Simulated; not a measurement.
# The cost of calculations on CH6LiNSi

CH6LiNSi has 10 atoms, and is taken here as neutral and with spin multiplicity 1. A run at the CCSD(T)/def2-TZVPP level (207 basis functions) took 71 s, on 2 threads of an Arm Neoverse V2. Every run below took under five minutes.

Neighbour distances include: Si–N 1.73 Å, C–N 1.54 Å, Li–N 1.92 Å, Li–C 1.90 Å. Single points, computed with an electronic-structure code. Settings: def2-TZVPP (207 functions). Each run used 2 threads of an Arm Neoverse V2.

| Method | Energy (hartree) | Correlation energy (hartree) | HOMO–LUMO gap (eV) | Wall time | Notes |
| --- | --- | --- | --- | --- | --- |
| PBE-D4 | −393.20688 | – | – | 2.5 s |  |
| r²SCAN-D4 | −393.41606 | – | – | 5.0 s |  |
| B3LYP-D4 | −393.55407 | – | – | 3.1 s |  |
| PBE0-D4 | −393.25072 | – | 3.73 | 3.1 s |  |
| ωB97M-V | −393.42440 | – | – | 11 s |  |
| CCSD(T) | −392.84587 | −0.63142 | – | 71 s | 7 frozen orbitals |

At the same numerical settings on the same kind of machine, r²SCAN-D4 took about 2.0 times as long as PBE-D4, ωB97M-V about 4.4 times and CCSD(T) about 28 times.

The CCSD(T) run was launched with `dft run in.yaml --threads 2 --pin off --events-out ev --progress --plain --max-ram 4352MiB`.

Times are wall-clock times, each measured once on a host shared with other jobs, which makes it rough. The times of the program are those of a development build of December 2026. Unless noted, its times include a search for a lower state from other starts. Results belong to these settings; their convergence is not shown here.
